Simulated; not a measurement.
# Timings for C2H8BeSi: HF and r²SCAN

C2H8BeSi (SMILES C[CH2][Be][SiH3]) has 12 atoms, and is taken here as neutral and with spin multiplicity 1. A run at the r²SCAN-D4/def2-SVP level (95 basis functions) took 1.8 s, on 2 threads of an Arm Neoverse V1. Every run below took under ten seconds.

Neighbour distances include: Be–Si 2.18 Å, C–C 1.54 Å, Be–C 1.73 Å, Si–H 1.47 Å. Single points, run with an electronic-structure code. Hardware for each run: 2 threads of an Arm Neoverse V1.

| Method | Basis | Energy (hartree) | Wall time | Notes |
| --- | --- | --- | --- | --- |
| r²SCAN-D4 | def2-SVP (95 functions) | −384.97373 | 1.8 s | no search from other starts |
| HF | STO-3G (32 functions) | −379.50859 | 0.12 s |  |

No cost ratio is given, since the runs differ in settings.

The r²SCAN-D4/def2-SVP run was launched with `dft run input.yaml --threads 2 --pin off --max-ram 4350MiB --events-out events.jsonl --progress --plain --runs-dir runs`.

Each time is the wall time of a single run on a host shared with other jobs, which makes it rough. The times of the program are those of a development build of December 2026. Unless noted, its times include a search for a lower state from other starts. Results belong to these settings; their convergence is not shown here.
